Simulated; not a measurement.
# How long does r²SCAN take for YC2?

The system is a crystal of composition YC2. A relaxation of cell and atoms at the r²SCAN level (3 atoms, 6×6×6 k mesh) finished in 52 s, on 1 thread of a virtual AMD Turin (Zen 5). Every run below took under a minute.

Starting cell: 3 atoms, space group R-3m, edges of 5.159 Å, angles of 36°, 14.17 Å³ per atom. Relaxations of cell and atoms, run with an electronic-structure code. Settings: a 6×6×6 k mesh; no spin polarisation.
- PBE (plane waves to 420 eV with PAW): 16 s on 1 thread of an Arm Neoverse V2; relaxed volume 10.66 Å³/atom, no gap
- r²SCAN (plane waves to 500 eV with PAW): 52 s on 1 thread of a virtual AMD Turin (Zen 5); relaxed volume 10.59 Å³/atom, no gap

No ratio is drawn from the two times, since the runs differ in hardware and settings.

The r²SCAN run was launched with `dft run input.yaml --threads 1 --pin off --max-ram 3072MiB --backend cpu --events-out ev --progress --plain --runs-dir out`.

Each time is the wall time of a single run on a shared host, where other jobs can slow it. The times of the program are those of a development build of December 2026. Results belong to these settings; their convergence is not shown here.
